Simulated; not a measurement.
# What HF and r²SCAN cost for GeSiAsH5

GeSiAsH5 (SMILES [SiH3][AsH]#[GeH]) has 8 atoms, and is taken here as neutral and with spin multiplicity 1. A run at the r²SCAN-D4/def2-SVP level (107 basis functions) took 0.91 s, on 2 threads of an Intel Xeon 6975P-C (Granite Rapids). Every run below took under ten seconds.

Neighbour distances include: Ge–As 2.42 Å, Si–As 2.32 Å, As–H 1.52 Å, Ge–H 1.64 Å. Single points, computed with an electronic-structure code. Each one ran with 2 threads of an Intel Xeon 6975P-C (Granite Rapids).

| Method | Basis | Energy (hartree) | HOMO–LUMO gap (eV) | Wall time | Notes |
| --- | --- | --- | --- | --- | --- |
| r²SCAN-D4 | def2-SVP (107 functions) | −4604.68837 | 2.18 | 0.91 s | no search from other starts |
| HF | STO-3G (50 functions) | −4549.52226 | – | 0.22 s |  |

No cost ratio is given, since the runs differ in settings.

The r²SCAN-D4/def2-SVP run was launched with `dft run input.yaml --threads 2 --pin off --max-ram 4350MiB --events-out events.jsonl --progress --plain --runs-dir runs`.

Times are wall-clock times, each measured once on a host shared with other jobs, which makes it rough. The times of the program are those of a development build of December 2026. Unless noted, its times include a search for a lower state from other starts. The results hold for the settings shown, and need not be converged.
